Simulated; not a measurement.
# What HF and r²SCAN cost for C9H10

C9H10 (SMILES C#CC1=CC2CCC1C2) has 19 atoms, and is taken here as neutral and with spin multiplicity 1. A run at the r²SCAN-D4/def2-SVP level (176 basis functions) finished in 2.4 s, on 2 threads of an Intel Xeon 6975P-C (Granite Rapids). Every run below took under ten seconds.

Neighbour distances: C–C 1.20 to 1.55 Å, C–H 1.05 to 1.09 Å. Single points, run with an electronic-structure code. Each one ran with 2 threads of an Intel Xeon 6975P-C (Granite Rapids).

| Method | Basis | Energy (hartree) | HOMO–LUMO gap (eV) | Wall time | Notes |
| --- | --- | --- | --- | --- | --- |
| r²SCAN-D4 | def2-SVP (176 functions) | −348.41525 | 4.30 | 2.4 s | no search from other starts |
| HF | STO-3G (55 functions) | −342.38864 | – | 0.36 s |  |

No ratio is drawn from the two times, since the runs differ in settings.

The r²SCAN-D4/def2-SVP run was launched with `dft run input.yaml --threads 2 --pin off --max-ram 5220MiB --events-out events.jsonl --progress --plain --runs-dir runs`.

Each time is the wall time of a single run on a host shared with other jobs, which makes it rough. The times of the program are those of a development build of December 2026. Unless noted, its times include a search for a lower state from other starts. Results belong to these settings; their convergence is not shown here.
